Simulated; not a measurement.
# How long does CCSD(T) take for GaNH2F2?

GaNH2F2 has 6 atoms, and is taken here with a charge of −1 and with spin multiplicity 2. A run at the CCSD(T)/def2-SVP level (84 basis functions) finished in 31 s, on 1 thread of an Arm Neoverse V2. Every run below took under a minute.

Neighbour distances: Ga–F 1.82 Å, Ga–N 1.94 Å, N–H 1.03 Å. Single points, run with an electronic-structure code. Settings: def2-SVP (84 functions); unrestricted. Each one ran with 1 thread of an Arm Neoverse V2.

| Method | Energy (hartree) | Correlation energy (hartree) | Wall time | Notes |
| --- | --- | --- | --- | --- |
| PBE | −2179.61896 | – | 2.8 s |  |
| SVWN5 | −2175.43195 | – | 1.4 s |  |
| r²SCAN | −2180.05004 | – | 7.8 s |  |
| HF | −2177.39740 | – | 1.3 s |  |
| B3LYP | −2180.21565 | – | 4.2 s |  |
| PBE0-D4 | −2179.66423 | – | 4.2 s |  |
| ωB97M-V | −2179.98878 | – | 20 s |  |
| B2PLYP | −2179.59582 | – | 5.4 s | 12 frozen orbitals |
| MP2 | −2178.15330 | −0.75590 | 1.7 s | 12 frozen orbitals |
| RPA@PBE | −2178.44496 | −1.11170 | 4.2 s | 12 frozen orbitals |
| CCSD(T) | −2178.17344 | −0.77604 | 31 s | 12 frozen orbitals |

No ratio to PBE is drawn for the higher levels, because of different settings or searches for a lower state. MP2 gives 97 % of the correlation energy of CCSD(T).

The CCSD(T) run was launched with `dft run job.yaml --threads 1 --pin off --max-ram 3480MiB --events-out events.jsonl --progress --plain --runs-dir runs`.

Times are wall-clock times, each measured once on a host shared with other jobs, which makes it rough. The times of the program are those of a development build of December 2026. Unless noted, its times include a search for a lower state from other starts. The results hold for the settings shown, and need not be converged.
